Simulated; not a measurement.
# The cost of calculations on CH8B2Si

CH8B2Si (SMILES BC(B)[SiH3]) has 12 atoms, and is taken here as neutral and with spin multiplicity 3, which need not be its ground state. A run at the BHLYP-D3(BJ)/x2c-TZVPPall level (247 basis functions) needed 10 s, on 2 threads of an AMD EPYC 9R45 (Zen 5). Every run below took under a minute.

Neighbour distances include: Si–C 1.91 Å, B–C 1.53 to 1.54 Å, Si–H 1.48 to 1.49 Å, C–H 1.09 Å. Single point, run with an electronic-structure code. Settings: x2c-TZVPPall (247 functions); unrestricted; scalar-relativistic. BHLYP-D3(BJ) took 10 s on 2 threads of an AMD EPYC 9R45 (Zen 5). Result: energy −382.49875 hartree.

Another geometry was used too. Neighbour distances include: Si–C 1.86 Å, B–Si 2.41 Å, B–C 1.48 to 1.56 Å, Si–H 1.42 to 1.53 Å. The geometry need not be a minimum. Single point with forces, computed with an electronic-structure code. Settings: def2-TZVPD (226 functions); unrestricted. LDA took 15 s on 2 threads of an AMD EPYC 9R45 (Zen 5). Result: energy −379.74967 hartree, dipole 1.92 D.

The BHLYP-D3(BJ)/x2c-TZVPPall run was launched with `dft run in.yaml --threads 2 --pin off --events-out ev --progress --plain --max-ram 4352MiB`.

Times are wall-clock times, each measured once on a host shared with other jobs, which makes it rough. The times of the program are those of a development build of December 2026. Unless noted, its times include a search for a lower state from other starts. Results belong to these settings; their convergence is not shown here.
